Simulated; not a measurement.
# How long does r²SCAN take for CH3ClFGa?

CH3ClFGa has 7 atoms, and is taken here as neutral and with spin multiplicity 1. A run at the r²SCAN-D4/def2-SVP level (93 basis functions) finished in 1.5 s, on 2 threads of an Arm Neoverse V1.

Neighbour distances include: Ga–Cl 2.68 Å, Ga–C 2.19 Å, C–F 1.50 Å, Cl–H 1.28 Å. Single points, computed with an electronic-structure code. Each one ran with 2 threads of an Arm Neoverse V1.

| Method | Basis | Energy (hartree) | Wall time | Notes |
| --- | --- | --- | --- | --- |
| r²SCAN-D4 | def2-SVP (93 functions) | −2524.14723 | 1.5 s | no search from other starts |
| HF | STO-3G (40 functions) | −2492.49513 | 0.60 s |  |

No cost ratio is given, since the runs differ in settings.

The r²SCAN-D4/def2-SVP run was launched with `dft run input.yaml --threads 2 --pin off --max-ram 4350MiB --events-out events.jsonl --progress --plain --runs-dir runs`.

Each time is the wall time of a single run on a host shared with other jobs, which makes it rough. The times of the program are those of a development build of December 2026. Unless noted, its times include a search for a lower state from other starts. Results belong to these settings; their convergence is not shown here.
